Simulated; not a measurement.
# How long does MP2 take for CH7MoN3O?

CH7MoN3O (SMILES C[N]=[Mo]([NH2])([NH2])=[O]) has 13 atoms, and is taken here as neutral and with spin multiplicity 3, which need not be its ground state. A run at the MP2/x2c-TZVPPall level (332 basis functions) finished in 5.7 min, on 8 threads of an AMD EPYC 7B13 (Zen 3).

Neighbour distances include: Mo–O 1.69 Å, Mo–N 1.73 to 1.94 Å, C–N 1.42 Å, N–H 1.01 Å. Single points, computed with an electronic-structure code. Settings: restricted open-shell. Hardware for each run: 8 threads of an AMD EPYC 7B13 (Zen 3).
- B3LYP5 (STO-3G, 59 functions): 6.0 s; energy −4215.57825 hartree
- MP2 (x2c-TZVPPall, 332 functions; 19 frozen orbitals; also forces): 5.7 min; energy −4328.16604 hartree, correlation energy −1.58707 hartree

No ratio is drawn from the two times, since the runs differ in settings.

Another geometry was used too. Neighbour distances include: Mo–O 1.65 Å, Mo–N 1.81 to 1.99 Å, C–N 1.40 Å, N–H 1.02 Å. Single point, run with an electronic-structure code. Settings: def2-SVP (136 functions); unrestricted; no search from other starts; core potential. r²SCAN-D4 took 17 s on 2 threads of an Arm Neoverse N1. Result: energy −349.69778 hartree.

The MP2/x2c-TZVPPall run was launched with `dft run in.yaml --threads 8 --pin off --events-out ev --progress --plain --max-ram 18278MiB`.

Each time is the wall time of a single run on a host shared with other jobs, which makes it rough. The times of the program are those of a development build of December 2026. Unless noted, its times include a search for a lower state from other starts. The results hold for the settings shown, and need not be converged.
